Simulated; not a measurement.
# Timings for CaVF6: PBE and r²SCAN

The system is a crystal of composition CaVF6. A relaxation of cell and atoms at the r²SCAN level (8 atoms, 4×4×4 k mesh) needed 5.9 min, on 1 thread of an Arm Neoverse V2.

Starting cell: 8 atoms, space group R-3, edges of 5.288, 5.288 and 5.583 Å, angles of 118.3°, 118.3° and 60°, 14.15 Å³ per atom. Relaxation of cell and atoms, run with an electronic-structure code. Settings: plane waves to 500 eV with PAW; a 4×4×4 k mesh; spin-polarised. r²SCAN took 5.9 min on 1 thread of an Arm Neoverse V2. Result: relaxed volume 15.82 Å³/atom, net moment 1.00 μB.

Starting cell: 8 atoms, space group R-3, edges of 5.704 Å, angles of 54.8°, 14.41 Å³ per atom. Relaxation of cell and atoms, run with an electronic-structure code. Further output: populations. Settings: plane waves to 420 eV with PAW; a 9×9×9 k mesh; spin-polarised. PBE took 38 min on 1 thread of an Arm Neoverse V1. Result: relaxed volume 17.62 Å³/atom, no gap, net moment 1.00 μB.

The r²SCAN run was launched with `dft run input.yaml --threads 1 --pin off --max-ram 2560MiB --backend cpu --events-out ev --progress --plain --runs-dir out`.

Each time is the wall time of a single run on a shared host, where other jobs can slow it. The times of the program are those of a development build of December 2026. With spin, its times can include a search for a lower state. Results belong to these settings; their convergence is not shown here.
